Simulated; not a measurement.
# What PBE and r²SCAN cost for GaBiSe4

The system is a crystal of composition GaBiSe4. A run at the r²SCAN level (6 atoms, 6×8×6 k mesh) took 1.7 min, on 1 thread of an Intel Xeon at 2.7 GHz. Every run below took under five minutes.

Cell: 6 atoms, space group P2/m, edges of 5.623, 4.219 and 7.382 Å, angles of 90°, 107.2° and 90°, 27.88 Å³ per atom. Single points with forces and stress, computed with an electronic-structure code. Settings: a 6×8×6 k mesh; no spin polarisation. Each run used 1 thread of an Intel Xeon at 2.7 GHz.
- PBE (plane waves to 420 eV with PAW; also bands on a path, DOS, Bader charges, populations and fields on a grid): 3.9 min; no gap, pressure 0.0 GPa, largest force 0.006 eV/Å
- r²SCAN (plane waves to 500 eV with PAW): 1.7 min; no gap, pressure −1.6 GPa, largest force 0.298 eV/Å

No ratio is drawn from the two times, since the runs differ in settings.

The r²SCAN run was launched with `dft run input.yaml --threads 1 --pin off --max-ram 2560MiB --backend cpu --events-out ev --progress --plain --runs-dir out`.

Times are wall-clock times, each measured once on a shared host, where other jobs can slow it. The program was a development build of December 2026, and later builds may differ in speed. Results belong to these settings; their convergence is not shown here.
